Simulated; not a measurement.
# The cost of calculations on C5H3Cl2F

C5H3Cl2F (SMILES CC#CC(Cl)=C(F)Cl) has 11 atoms, and is taken here as neutral and with spin multiplicity 1. A run at the CCSD(T)/def2-SVP level (135 basis functions) needed 26 s, on 4 threads of an Arm Neoverse V1.

Neighbour distances: C–Cl 1.72 to 1.76 Å, C–F 1.32 Å, C–C 1.22 to 1.46 Å, C–H 1.10 Å. Single points, computed with an electronic-structure code. Hardware for each run: 4 threads of an Arm Neoverse V1.
- MP2 (def2-TZVPP, 312 functions; 16 frozen orbitals): 9.9 s; energy −1210.96635 hartree, correlation energy −1.40669 hartree
- CCSD(T) (def2-SVP, 135 functions; 16 frozen orbitals): 26 s; energy −1210.09230 hartree, correlation energy −1.19027 hartree

No cost ratio is given, since the runs differ in settings.

Another geometry was used too. Neighbour distances: C–Cl 1.71 to 1.74 Å, C–F 1.33 Å, C–C 1.20 to 1.44 Å, C–H 1.09 Å. Single point, run with an electronic-structure code. Settings: def2-SVP (135 functions); no search from other starts. r²SCAN-D4 took 1.8 s on 4 threads of an Arm Neoverse V1. Result: energy −1211.76470 hartree.

The CCSD(T)/def2-SVP run was launched with `dft run input.yaml --threads 4 --pin off --max-ram 7830MiB --events-out events.jsonl --progress --plain --runs-dir runs`.

Times are wall-clock times, each measured once on a shared host, where other jobs can slow it. The times of the program are those of a development build of December 2026. Unless noted, its times include a search for a lower state from other starts. Results belong to these settings; their convergence is not shown here.
